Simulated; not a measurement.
# What LDA and CCSD(T) cost for AlSi3H9

AlSi3H9 (SMILES [AlH2][SiH2][SiH2][SiH3]) has 13 atoms, and is taken here as neutral and with spin multiplicity 1. A run at the CCSD(T)/def2-TZVPP level (294 basis functions) needed 2.7 min, on 4 threads of an Arm Neoverse V1. Every run below took under five minutes.

Neighbour distances: Si–Si 2.34 Å, Al–Si 2.47 Å, Si–H 1.49 to 1.53 Å, Al–H 1.59 Å. Single points, run with an electronic-structure code. Hardware for each run: 4 threads of an Arm Neoverse V1.

| Method | Basis | Energy (hartree) | Correlation energy (hartree) | HOMO–LUMO gap (eV) | Dipole (D) | Wall time | Notes |
| --- | --- | --- | --- | --- | --- | --- | --- |
| LDA | def2-TZVPP (294 functions) | −1111.70846 | – | 3.89 | – | 2.0 s |  |
| BLYP-D4 | def2-TZVPP (294 functions) | −1116.32160 | – | 4.08 | – | 3.5 s |  |
| B97M-V | def2-TZVPP (294 functions) | −1116.05735 | – | 4.46 | – | 14 s |  |
| r²SCAN-D4 | def2-TZVPP (294 functions) | −1116.21775 | – | 4.52 | 1.57 | 8.0 s | also forces |
| CAM-B3LYP-D4 | def2-TZVPP (294 functions) | −1116.34814 | – | 8.06 | – | 6.5 s |  |
| HSE06-D4 | def2-TZVPP (294 functions) | −1115.82269 | – | 5.07 | – | 5.5 s |  |
| PBE0-D4 | def2-TZVPP (294 functions) | −1115.85049 | – | 5.83 | – | 5.5 s |  |
| PBE-QIDH | def2-TZVPP (294 functions) | −1115.49148 | – | – | – | 9.0 s | 20 frozen orbitals |
| MP2 | def2-QZVPP (550 functions) | −1114.50260 | −0.50554 | – | – | 34 s | 20 frozen orbitals |
| RPA@PBE | def2-TZVPP (294 functions) | −1114.86730 | −0.97298 | – | – | 7.5 s | 20 frozen orbitals |
| CCSD(T) | def2-TZVPP (294 functions) | −1114.53754 | −0.57411 | – | – | 2.7 min | 20 frozen orbitals |

On like hardware and at like settings, PBE-QIDH/def2-TZVPP took about 4.5 times as long as LDA/def2-TZVPP, RPA@PBE/def2-TZVPP about 3.7 times and CCSD(T)/def2-TZVPP about 81 times. No ratio to LDA/def2-TZVPP is drawn for r²SCAN-D4/def2-TZVPP or MP2/def2-QZVPP, since the runs differ in settings.

The CCSD(T)/def2-TZVPP run was launched with `dft run in.yaml --threads 4 --pin off --events-out ev --progress --plain --max-ram 10444MiB`.

Each time is the wall time of a single run on a shared host, where other jobs can slow it. The times of the program are those of a development build of December 2026. Unless noted, its times include a search for a lower state from other starts. The results hold for the settings shown, and need not be converged.
